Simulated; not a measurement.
# CH3AlFIn at 2 levels of theory: results, times and hardware

CH3AlFIn has 7 atoms, and is taken here as neutral and with spin multiplicity 3, which need not be its ground state. A run at the r²SCAN-D4/def2-SVP level (87 basis functions) took 13 s, on 1 thread of an AMD EPYC (Zen 3). Every run below took under a minute.

Neighbour distances include: In–Al 2.78 Å, In–C 2.68 Å, Al–F 1.67 Å, Al–C 2.05 Å. Single points, run with an electronic-structure code. Settings: unrestricted. Hardware for each run: 1 thread of an AMD EPYC (Zen 3).

| Method | Basis | Energy (hartree) | Wall time | Notes |
| --- | --- | --- | --- | --- |
| r²SCAN-D4 | def2-SVP (87 functions) | −572.11280 | 13 s | no search from other starts; core potential |
| HF | STO-3G (49 functions) | −6058.97315 | 6.3 s |  |

No ratio is drawn from the two times, since the runs differ in settings.

The r²SCAN-D4/def2-SVP run was launched with `dft run input.yaml --threads 1 --pin off --max-ram 2610MiB --events-out events.jsonl --progress --plain --runs-dir runs`.

Times are wall-clock times, each measured once on a shared host, where other jobs can slow it. The program was a development build of December 2026, and later builds may differ in speed. Unless noted, its times include a search for a lower state from other starts. Results belong to these settings; their convergence is not shown here.
